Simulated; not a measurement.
CuH6O3Cl at 3 levels of theory: results, times and hardware

CuH6O3Cl has 11 atoms, and is taken here with a charge of +2 and with spin multiplicity 3, which need not be its ground state. A run at the CCSD(T)/def2-SVP level (121 basis functions) finished in 85 s, on 4 threads of an Arm Neoverse V2, building on an earlier run. Every run below took under five minutes.

Neighbour distances: Cu–Cl 2.20 Å, Cu–O 2.02 to 2.03 Å, O–H 0.98 to 0.99 Å. Single points, computed with an electronic-structure code. Settings: unrestricted; no search from other starts. Hardware for each run: 4 threads of an Arm Neoverse V2.

Method   Basis                      Energy (hartree)  Correlation energy (hartree)  Wall time  Notes
PBE-D4   def2-TZVP (211 functions)  −2328.75542       –                             6.5 s      started from an earlier run
PBE0-D4  def2-TZVP (211 functions)  −2328.77954       –                             24 s
CCSD(T)  def2-SVP (121 functions)   −2326.37087       −0.99815                      85 s       17 frozen orbitals; started from an earlier run

No ratio to PBE-D4/def2-TZVP is drawn for PBE0-D4/def2-TZVP or CCSD(T)/def2-SVP, since the runs differ in settings.

The CCSD(T)/def2-SVP run was launched with:
    dft run in.yaml --threads 4 --pin off --events-out ev --progress --plain --max-ram 4787MiB

Times are wall-clock times, each measured once on a shared host, where other jobs can slow it. The program was a development build of December 2026, and later builds may differ in speed. The results hold for the settings shown, and need not be converged.
